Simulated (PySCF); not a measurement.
# How long does PBE0 take for C7H4ClO2?

C7H4ClO2 (SMILES O=C([O-])c1ccccc1Cl) has 14 atoms, and is taken here with a charge of −1 and with spin multiplicity 1. An NMR calculation at the PBE0/6-31++G** level (208 basis functions) took 31 s in PySCF, on 1 thread of an Arm Neoverse V1. Every run below took under a minute.

Neighbour distances: C–Cl 1.73 Å, C–O 1.23 to 1.24 Å, C–C 1.38 to 1.59 Å, C–H 1.08 Å. NMR calculations, computed with PySCF 2.14.0 (with in-house routines). Settings: density fitting. Each run used 1 thread of an Arm Neoverse V1.

| Method | Basis | Mean C shielding (ppm) | Mean H shielding (ppm) | HOMO–LUMO gap (eV) | Wall time | Notes |
| --- | --- | --- | --- | --- | --- | --- |
| OPBE | 6-31G* (152 functions) | 72.8 | 25.33 | 2.27 | 41 s | also field gradients and a triplet excitation |
| PBE0 | 6-31++G** (208 functions) | 65.6 | 24.01 | 5.39 | 31 s | continuum solvent, benzene |

No ratio is drawn from the two times, since the runs differ in settings.

Each time is the wall time of a single run on a host shared with other jobs, which makes it rough. Results belong to these settings; their convergence is not shown here.
